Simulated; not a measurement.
# What HF and r²SCAN cost for C5H7FOSe

C5H7FOSe (SMILES COC1C=C(F)[Se]C1) has 15 atoms, and is taken here as neutral and with spin multiplicity 1. A run at the r²SCAN-D4/def2-SVP level (165 basis functions) finished in 3.3 s, on 4 threads of an Arm Neoverse V1. Every run below took under ten seconds.

Neighbour distances include: C–Se 1.89 to 1.97 Å, C–F 1.33 Å, C–O 1.41 to 1.42 Å, C–C 1.33 to 1.53 Å. Single points, computed with an electronic-structure code. Each one ran with 4 threads of an Arm Neoverse V1.

| Method | Basis | Energy (hartree) | Wall time | Notes |
| --- | --- | --- | --- | --- |
| r²SCAN-D4 | def2-SVP (165 functions) | −2770.54497 | 3.3 s | no search from other starts |
| HF | STO-3G (60 functions) | −2736.52461 | 0.41 s |  |

No ratio is drawn from the two times, since the runs differ in settings.

The r²SCAN-D4/def2-SVP run was launched with `dft run input.yaml --threads 4 --pin off --max-ram 7830MiB --events-out events.jsonl --progress --plain --runs-dir runs`.

Times are wall-clock times, each measured once on a host shared with other jobs, which makes it rough. The times of the program are those of a development build of December 2026. Unless noted, its times include a search for a lower state from other starts. The results hold for the settings shown, and need not be converged.
